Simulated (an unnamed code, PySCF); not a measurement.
# C5H6S at 10 levels of theory: results, times and hardware

C5H6S has 12 atoms, and is taken here with a charge of +1 and with spin multiplicity 2. A run at the CCSD(T)/def2-SVP level (118 basis functions) took 6.4 min in the unnamed code, on 1 thread of an Arm Neoverse V1.

Neighbour distances: C–S 1.71 to 1.72 Å, C–C 1.36 to 1.49 Å, C–H 1.08 to 1.09 Å. Single points, run with the unnamed code. Settings: def2-SVP (118 functions); unrestricted. Each run used 1 thread of an Arm Neoverse V1.

| Method | Energy (hartree) | Correlation energy (hartree) | Wall time | Notes |
| --- | --- | --- | --- | --- |
| BLYP | −591.65002 | – | 22 s |  |
| PBE | −591.32161 | – | 22 s |  |
| r²SCAN | −591.60480 | – | 47 s |  |
| HF | −589.80718 | – | 26 s |  |
| B3LYP | −591.76366 | – | 34 s |  |
| PBE0 | −591.37656 | – | 40 s |  |
| ωB97M-V | −591.63109 | – | 4.8 min |  |
| B2PLYP | −591.38486 | – | 38 s | 10 frozen orbitals |
| MP2 | −590.55749 | −0.75031 | 25 s | 10 frozen orbitals |
| CCSD(T) | −590.64960 | −0.84242 | 6.4 min | 10 frozen orbitals |

No ratio to PBE is drawn for the higher levels, because of different settings or searches for a lower state. MP2 gives 89 % of the correlation energy of CCSD(T).

The geometry is the same as above. Single points, computed with PySCF 2.14.0. Settings: def2-SVP (118 functions); unrestricted. Each one ran with 1 thread of an Intel Xeon 6975P-C (Granite Rapids).

| Method | Energy (hartree) |
| --- | --- |
| BLYP | −591.65002 |
| r²SCAN | −591.60480 |
| B3LYP | −591.76366 |

The CCSD(T) run was launched with `dft run input.yaml --threads 1 --pin off --max-ram 3480MiB --events-out events.jsonl --progress --plain --runs-dir runs`.

Times are wall-clock times, each measured once on a host shared with other jobs, which makes it rough. The unnamed code was a development build of December 2026, and later builds may differ in speed. Unless noted, its times include a search for a lower state from other starts. The results hold for the settings shown, and need not be converged.
